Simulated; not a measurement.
# How long does r²SCAN take for RhCl3?

The system is a crystal of composition RhCl3. A relaxation of cell and atoms at the r²SCAN level (8 atoms, 4×4×4 k mesh) took 65 s, on 1 thread of a virtual AMD Turin (Zen 5). Every run below took under five minutes.

Starting cell: 8 atoms, space group Pm-3n, edges of 5.623 Å, angles of 90°, 22.23 Å³ per atom. Relaxations of cell and atoms, computed with an electronic-structure code. Further output: populations. Settings: a 4×4×4 k mesh; spin-polarised.

| Method | Basis | Relaxed volume (Å³/atom) | Gap (eV) | Net moment (μB) | Wall time | Hardware |
| --- | --- | --- | --- | --- | --- | --- |
| PBE | PAW, 420 eV | 19.60 | none | 6.50 | 55 s | 1 thread, Arm Neoverse V1 |
| r²SCAN | PAW, 500 eV | 19.67 | none | 6.50 | 65 s | 1 thread, virtual AMD Turin (Zen 5) |

No cost ratio is given, since the runs differ in hardware and settings.

The r²SCAN run was launched with `dft run input.yaml --threads 1 --pin off --max-ram 3072MiB --backend cpu --events-out ev --progress --plain --runs-dir out`.

Each time is the wall time of a single run on a shared host, where other jobs can slow it. The program was a development build of December 2026, and later builds may differ in speed. Some runs may not have reached the lowest state. Results belong to these settings; their convergence is not shown here.
